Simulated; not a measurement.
CH7ClSi: results and run times by method

CH7ClSi (SMILES CCl.[SiH4]) has 10 atoms, and is taken here as neutral and with spin multiplicity 1. A run at the CCSD(T)/def2-TZVPPD level (255 basis functions) needed 89 s, on 4 threads of an Arm Neoverse V1. Every run below took under five minutes.

Neighbour distances: C–Cl 1.77 Å, Si–H 1.48 to 1.49 Å, C–H 1.09 Å. No bond of normal length joins SiH4 and CH3Cl, which come within 2.82 Å. Single points, run with an electronic-structure code. Each run used 4 threads of an Arm Neoverse V1.

Method     Basis                        Energy (hartree)  Correlation energy (hartree)  HOMO–LUMO gap (eV)  Wall time  Notes
PBE-D4     def2-TZVPPD (255 functions)  −791.62052        –                             –                   2.1 s
revPBE-D4  def2-TZVPPD (255 functions)  −791.88585        –                             –                   2.1 s
B97M-V     def2-TZVPPD (255 functions)  −791.83274        –                             –                   9.5 s
r²SCAN-D4  def2-TZVPPD (255 functions)  −791.93844        –                             –                   4.2 s
HF         STO-3G (30 functions)        −781.63078        –                             –                   0.10 s
B3LYP-D4   def2-TZVPPD (255 functions)  −792.08541        –                             –                   3.0 s
PBE0-D4    def2-TZVPPD (255 functions)  −791.69949        –                             8.59                2.7 s
ωB97M-V    def2-TZVPPD (255 functions)  −791.93654        –                             –                   8.0 s
B2PLYP     def2-TZVPPD (255 functions)  −791.73085        –                             –                   5.5 s      11 frozen orbitals
MP2        def2-QZVPPD (449 functions)  −790.98476        −0.56206                      –                   19 s       11 frozen orbitals
CCSD(T)    def2-TZVPPD (255 functions)  −791.00289        −0.60371                      –                   89 s       11 frozen orbitals

On like hardware and at like settings, ωB97M-V/def2-TZVPPD took about 3.8 times as long as PBE-D4/def2-TZVPPD, B2PLYP/def2-TZVPPD about 2.6 times and CCSD(T)/def2-TZVPPD about 42 times. No ratio to PBE-D4/def2-TZVPPD is drawn for MP2/def2-QZVPPD, since the runs differ in settings.

The CCSD(T)/def2-TZVPPD run was launched with:
    dft run in.yaml --threads 4 --pin off --events-out ev --progress --plain --max-ram 9574MiB

Times are wall-clock times, each measured once on a shared host, where other jobs can slow it. The times of the program are those of a development build of December 2026. Unless noted, its times include a search for a lower state from other starts. Results belong to these settings; their convergence is not shown here.
